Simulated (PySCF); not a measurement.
# What M06-L and ωB97X cost for YbNH6

YbNH6 has 8 atoms, and is taken here as neutral and with spin multiplicity 1. A run at the ωB97X level (77 basis functions) took 16 s in PySCF, on 2 threads of an Intel Xeon at 2.5 GHz (Skylake/Cascade Lake), building on an earlier run.

Neighbour distances: Yb–N 2.43 Å, Yb–H 1.99 Å, N–H 1.02 Å. Single points with forces, run with PySCF 2.14.0. Settings: Yb lcecp-1-SVP with ECP59, H def2-SVP, N def2-SVP (77 functions); density fitting; 13 f electrons in the core, outside the multiplicity; started from an earlier run. Each one ran with 2 threads of an Intel Xeon at 2.5 GHz (Skylake/Cascade Lake).

| Method | Energy (hartree) | HOMO–LUMO gap (eV) | Dipole (D) | Wall time |
| --- | --- | --- | --- | --- |
| M06-L | −97.68997 | 4.83 | 5.31 | 23 s |
| ωB97X | −97.67987 | 10.26 | 5.53 | 16 s |

No cost ratio is given, because of a start from an earlier run.

The ωB97X run was launched with `OMP_NUM_THREADS=2 python run.py`.

Each time is the wall time of a single run on a host shared with other jobs, which makes it rough. Results belong to these settings; their convergence is not shown here.
